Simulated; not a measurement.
What HF and r²SCAN cost for C2LiMg

C2LiMg (SMILES [Li][Mg][C]#[C]) has 4 atoms, and is taken here as neutral and with spin multiplicity 2. A run at the r²SCAN-D4/def2-SVP level (55 basis functions) needed 2.5 s, on 1 thread of an Arm Neoverse V2. Every run below took under ten seconds.

Neighbour distances: Mg–C 2.10 Å, Li–Mg 2.56 Å, C–C 1.21 Å. Single points, run with an electronic-structure code. Settings: unrestricted. Each run used 1 thread of an Arm Neoverse V2.

Method     Basis                    Energy (hartree)  Wall time  Notes
r²SCAN-D4  def2-SVP (55 functions)  −283.40943        2.5 s      no search from other starts
HF         STO-3G (24 functions)    −279.15493        0.22 s

No ratio is drawn from the two times, since the runs differ in settings. ⟨S²⟩ of the unrestricted determinant reaches 1.24, against 0.75 for a pure spin state.

The r²SCAN-D4/def2-SVP run was launched with:
    dft run input.yaml --threads 1 --pin off --max-ram 2610MiB --events-out events.jsonl --progress --plain --runs-dir runs

Each time is the wall time of a single run on a host shared with other jobs, which makes it rough. The program was a development build of December 2026, and later builds may differ in speed. Unless noted, its times include a search for a lower state from other starts. The results hold for the settings shown, and need not be converged.
